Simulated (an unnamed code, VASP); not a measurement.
# Timings for Ge5Si3O16: HSE06

The system is a periodic cell of composition Ge5Si3O16. A run at the HSE06 level (72 atoms, 1×1×1 k mesh) needed 2.9 min in the unnamed code, on 7 threads of an Arm Neoverse V2.

Cell: 72 atoms, space group P1, edges of 8.676, 8.681 and 8.429 Å, angles of 90°, 8.82 Å³ per atom. Single point with forces, populations and analysis of states, computed with the unnamed code. Settings: plane waves to 420 eV with PAW; a 1×1×1 k mesh; no spin polarisation. HSE06 took 2.9 min on 7 threads of an Arm Neoverse V2. Result: gap 4.55 eV, largest force 0.204 eV/Å.

Another cell: 72 atoms, space group P1, edges of 8.678, 8.678 and 8.418 Å, angles of 90°, 8.81 Å³ per atom. Single point with forces and stress, run with VASP 6.6.1. Settings: plane waves to 600 eV with PAW (Ge_d, O, Si); a 1×1×1 shifted k mesh; no spin polarisation; symmetry off; PBEsol. Result: gap 4.01 eV, pressure 2.3 GPa, largest force 3.137 eV/Å.

The forces show that the atoms are well away from equilibrium.

The HSE06 run was launched with `dft run in.yaml --threads 7 --pin off --max-ram 26600MiB --runs-dir r --events-out ev --progress --plain`.

Times are wall-clock times, each measured once on a shared host, where other jobs can slow it. The unnamed code was a development build of December 2026, and later builds may differ in speed. Gaps are read on the k mesh, which can miss the band edges. The 1×1×1 mesh is coarse, and a denser one would cost more. The results hold for the settings shown, and need not be converged.
